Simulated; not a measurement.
# C2H3F2Si: results and run times by method

C2H3F2Si (SMILES C=C[Si](F)F) has 8 atoms, and is taken here as neutral and with spin multiplicity 4, which need not be its ground state. A run at the PBE0/def2-TZVPD level (224 basis functions) finished in 9.3 s, on 2 threads of an Intel Xeon Platinum 8488C (Sapphire Rapids). Every run below took under ten seconds.

Neighbour distances: Si–F 1.64 to 1.65 Å, Si–C 1.88 Å, C–C 1.35 Å, C–H 1.10 Å. Single point, run with an electronic-structure code. Settings: def2-TZVPD (224 functions); unrestricted. PBE0 took 9.3 s on 2 threads of an Intel Xeon Platinum 8488C (Sapphire Rapids). Result: energy −566.82686 hartree.

Another geometry was used too. Neighbour distances: Si–F 1.56 to 1.60 Å, Si–C 1.83 Å, C–C 1.37 Å, C–H 0.99 to 1.16 Å. The geometry need not be a minimum. Single point with forces, run with an electronic-structure code. Settings: 6-31G (55 functions); unrestricted; no search from other starts. BHLYP-D3(BJ)-ATM took 1.1 s on 4 threads of an Intel Xeon Platinum 8259CL (Cascade Lake). Result: energy −566.82222 hartree, dipole 3.17 D.

The PBE0/def2-TZVPD run was launched with `dft run input.yaml --threads 2 --pin off --max-ram 4350MiB --events-out events.jsonl --progress --plain --runs-dir runs`.

Each time is the wall time of a single run on a host shared with other jobs, which makes it rough. The program was a development build of December 2026, and later builds may differ in speed. Unless noted, its times include a search for a lower state from other starts. The results hold for the settings shown, and need not be converged.
